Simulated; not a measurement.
# CH9GeNOSi at 3 levels of theory: results, times and hardware

CH9GeNOSi (SMILES C[O][GeH2][SiH2]N) has 14 atoms, and is taken here as neutral and with spin multiplicity 1. A run at the CCSD(T)/def2-SVP level (137 basis functions) finished in 32 s, on 2 threads of an Intel Xeon Platinum 8259CL (Cascade Lake).

Neighbour distances include: Ge–Si 2.39 Å, Ge–O 1.80 Å, Si–N 1.74 Å, C–O 1.41 Å. Single points, run with an electronic-structure code. Each one ran with 2 threads of an Intel Xeon Platinum 8259CL (Cascade Lake).

| Method | Basis | Energy (hartree) | Correlation energy (hartree) | Wall time | Notes |
| --- | --- | --- | --- | --- | --- |
| MP2 | def2-TZVPP (309 functions) | −2537.85129 | −1.01565 | 13 s | 17 frozen orbitals |
| CCSD(T) | def2-SVP (137 functions) | −2537.16712 | −0.91025 | 32 s | 17 frozen orbitals |

No cost ratio is given, since the runs differ in settings.

Another geometry was used too. Neighbour distances include: Ge–Si 2.35 Å, Ge–O 1.78 Å, Si–N 1.72 Å, C–O 1.40 Å. Single point, run with an electronic-structure code. Settings: def2-SVP (137 functions); no search from other starts. r²SCAN-D4 took 3.9 s on 2 threads of an Intel Xeon Platinum 8259CL (Cascade Lake). Result: energy −2539.39663 hartree, HOMO–LUMO gap 4.87 eV.

The CCSD(T)/def2-SVP run was launched with `dft run input.yaml --threads 2 --pin off --max-ram 5220MiB --events-out events.jsonl --progress --plain --runs-dir runs`.

Times are wall-clock times, each measured once on a host shared with other jobs, which makes it rough. The program was a development build of December 2026, and later builds may differ in speed. Unless noted, its times include a search for a lower state from other starts. The results hold for the settings shown, and need not be converged.
